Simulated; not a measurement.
The cost of calculations on CH10OSi2

CH10OSi2 has 14 atoms, and is taken here as neutral and with spin multiplicity 1. A run at the CCSD(T)/def2-TZVPP level (286 basis functions) finished in 1.8 min, on 8 threads of an Arm Neoverse V1.

Neighbour distances: Si–O 1.63 Å, Si–H 1.48 to 1.49 Å, C–H 1.09 Å. No bond of normal length joins Si2H6O and CH4, which come within 3.04 Å. The geometry need not be a minimum. Single points, computed with an electronic-structure code. Each run used 8 threads of an Arm Neoverse V1.

Method     Basis                       Energy (hartree)  Correlation energy (hartree)  HOMO–LUMO gap (eV)  Wall time  Notes
BLYP-D4    def2-TZVPP (286 functions)  −698.42762        –                             –                   1.4 s
PBE-D4     def2-TZVPP (286 functions)  −698.00981        –                             –                   1.3 s
B97M-V     def2-TZVPP (286 functions)  −698.29980        –                             –                   5.5 s
r²SCAN-D4  def2-TZVPP (286 functions)  −698.34883        –                             –                   2.5 s
HF         STO-3G (38 functions)       −688.28861        –                             –                   0.10 s
B3LYP-D4   def2-TZVPP (286 functions)  −698.54392        –                             –                   1.6 s
PBE0-D4    def2-TZVPP (286 functions)  −698.08678        –                             8.50                1.9 s
ωB97M-V    def2-TZVPP (286 functions)  −698.35255        –                             –                   5.5 s
B2PLYP     def2-TZVPP (286 functions)  −698.13533        –                             –                   3.1 s      12 frozen orbitals
MP2        def2-QZVPP (554 functions)  −697.34644        −0.74045                      –                   14 s       12 frozen orbitals
RPA@PBE    def2-TZVPP (286 functions)  −697.76521        −1.24151                      –                   3.3 s      12 frozen orbitals
CCSD(T)    def2-TZVPP (286 functions)  −697.35713        −0.77660                      –                   1.8 min    12 frozen orbitals

On like hardware and at like settings, B2PLYP/def2-TZVPP took about 2.4 times as long as PBE-D4/def2-TZVPP, RPA@PBE/def2-TZVPP about 2.6 times and CCSD(T)/def2-TZVPP about 85 times. No ratio to PBE-D4/def2-TZVPP is drawn for MP2/def2-QZVPP, since the runs differ in settings.

The CCSD(T)/def2-TZVPP run was launched with:
    dft run in.yaml --threads 8 --pin off --events-out ev --progress --plain --max-ram 19148MiB

Each time is the wall time of a single run on a host shared with other jobs, which makes it rough. The program was a development build of December 2026, and later builds may differ in speed. Unless noted, its times include a search for a lower state from other starts. Results belong to these settings; their convergence is not shown here.
